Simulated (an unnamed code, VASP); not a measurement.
# What r²SCAN cost for Cs3BiBr6

The system is a periodic cell of composition Cs3BiBr6. A relaxation of cell and atoms at the r²SCAN+rVV10 level (10 atoms, 6×4×4 k mesh) needed 5.0 min in the unnamed code, on 4 threads of an Intel Xeon Platinum 8488C (Sapphire Rapids).

Starting cell: 10 atoms, edges of 4.462, 9.481 and 10.964 Å, angles of 98°, 114° and 103.6°, 39.73 Å³ per atom. Relaxation of cell and atoms, computed with the unnamed code. Further output: fields on a grid. Settings: plane waves to 500 eV with PAW; a 6×4×4 k mesh; no spin polarisation. r²SCAN+rVV10 took 5.0 min on 4 threads of an Intel Xeon Platinum 8488C (Sapphire Rapids). Result: relaxed volume 39.13 Å³/atom, gap 1.62 eV.

The cell is the same as at the start above. Single point with forces, stress and fields on a grid, run with VASP 6.6.1. Settings: plane waves to 500 eV with PAW (Bi_d, Br, Cs_sv); a 4×4×2 k mesh; no spin polarisation; PBEsol. Result: gap 1.37 eV, pressure 0.0 GPa, largest force 0.011 eV/Å.

The r²SCAN+rVV10 run was launched with `dft run input.yaml --threads 4 --pin off --max-ram 4608MiB --backend cpu --events-out ev --progress --plain --runs-dir out`.

Times are wall-clock times, each measured once on a shared host, where other jobs can slow it. The unnamed code was a development build of December 2026, and later builds may differ in speed. Gaps are read on the k mesh, which can miss the band edges. Results belong to these settings; their convergence is not shown here.
